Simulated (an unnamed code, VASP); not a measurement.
Sn2Ge: PBEsol and r²SCAN

The system is a crystal of composition Sn2Ge. A relaxation of cell and atoms at the r²SCAN level (6 atoms, 6×6×4 k mesh) finished in 2.9 min in the unnamed code, on 1 thread of an Arm Neoverse V2.

Starting cell: 6 atoms, space group P6_3/mmc, edges of 4.192, 4.192 and 5.308 Å, angles of 90°, 90° and 120°, 13.47 Å³ per atom. Relaxation of cell and atoms, run with the unnamed code. Settings: plane waves to 500 eV with PAW; a 6×6×4 k mesh; no spin polarisation. r²SCAN took 2.9 min on 1 thread of an Arm Neoverse V2. Result: relaxed volume 24.11 Å³/atom, no gap.

Starting cell: 6 atoms, space group P6_3/mmc, edges of 5.150, 5.150 and 6.162 Å, angles of 90°, 90° and 120°, 23.59 Å³ per atom. Relaxation of cell and atoms, computed with VASP 6.6.1. Settings: plane waves to 600 eV with PAW (Ge_d, Sn_d); a 12×12×6 k mesh; no spin polarisation; PBEsol. Result: relaxed volume 23.54 Å³/atom, no gap.

A busy host probably lengthened the run of PBEsol.

The r²SCAN run was launched with:
    dft run input.yaml --threads 1 --pin off --max-ram 2560MiB --backend cpu --events-out ev --progress --plain --runs-dir out

Each time is the wall time of a single run on a host shared with other jobs, which makes it rough. The times of the unnamed code are those of a development build of December 2026. Results belong to these settings; their convergence is not shown here.
